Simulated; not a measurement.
# How long does CCSD(T) take for CH2BClO?

CH2BClO has 6 atoms, and is taken here with a charge of +1 and with spin multiplicity 2. A run at the CCSD(T)/def2-TZVPP level (163 basis functions) needed 59 s, on 2 threads of an Intel Xeon Platinum 8375C (Ice Lake). Every run below took under five minutes.

Neighbour distances include: B–Cl 1.73 Å, C–O 1.21 Å, B–C 1.58 Å, C–H 1.11 Å. Single points, computed with an electronic-structure code. Settings: unrestricted. Hardware for each run: 2 threads of an Intel Xeon Platinum 8375C (Ice Lake).

| Method | Basis | Energy (hartree) | Correlation energy (hartree) | Wall time | Notes |
| --- | --- | --- | --- | --- | --- |
| PBE-D4 | def2-TZVPP (163 functions) | −598.94704 | – | 2.2 s |  |
| r²SCAN-D4 | def2-TZVPP (163 functions) | −599.18889 | – | 4.4 s |  |
| B3LYP-D4 | def2-TZVPP (163 functions) | −599.31561 | – | 2.8 s |  |
| PBE0-D4 | def2-TZVPP (163 functions) | −598.97602 | – | 2.6 s |  |
| ωB97M-V | def2-TZVPP (163 functions) | −599.21345 | – | 8.0 s |  |
| B2PLYP | def2-TZVPP (163 functions) | −599.04870 | – | 5.5 s | 8 frozen orbitals |
| MP2 | def2-QZVPP (301 functions) | −598.50117 | −0.65472 | 17 s | 8 frozen orbitals |
| CCSD(T) | def2-TZVPP (163 functions) | −598.51367 | −0.68597 | 59 s | 8 frozen orbitals |

No ratio to PBE-D4/def2-TZVPP is drawn for the higher levels, because of different settings or searches for a lower state.

The CCSD(T)/def2-TZVPP run was launched with `dft run in.yaml --threads 2 --pin off --events-out ev --progress --plain --max-ram 4352MiB`.

Times are wall-clock times, each measured once on a host shared with other jobs, which makes it rough. The program was a development build of December 2026, and later builds may differ in speed. Unless noted, its times include a search for a lower state from other starts. Results belong to these settings; their convergence is not shown here.
